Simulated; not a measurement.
# Timings for AlGeSiH5F: MP2 and CCSD(T)

AlGeSiH5F has 9 atoms, and is taken here with a charge of +1 and with spin multiplicity 1. A run at the CCSD(T)/def2-SVP level (107 basis functions) needed 8.4 s, on 2 threads of an Intel Xeon 6975P-C (Granite Rapids). Every run below took under ten seconds.

Neighbour distances include: Al–Ge 2.56 Å, Ge–F 2.12 Å, Al–Si 2.45 Å, Al–F 1.77 Å. Single points, computed with an electronic-structure code. Each one ran with 2 threads of an Intel Xeon 6975P-C (Granite Rapids).
- MP2 (def2-TZVPP, 233 functions; 20 frozen orbitals): 6.3 s; energy −2709.11357 hartree, correlation energy −0.68351 hartree
- CCSD(T) (def2-SVP, 107 functions; 20 frozen orbitals): 8.4 s; energy −2708.46698 hartree, correlation energy −0.61969 hartree

No cost ratio is given, since the runs differ in settings.

The CCSD(T)/def2-SVP run was launched with `dft run input.yaml --threads 2 --pin off --max-ram 4350MiB --events-out events.jsonl --progress --plain --runs-dir runs`.

Times are wall-clock times, each measured once on a shared host, where other jobs can slow it. The program was a development build of December 2026, and later builds may differ in speed. Unless noted, its times include a search for a lower state from other starts. The results hold for the settings shown, and need not be converged.
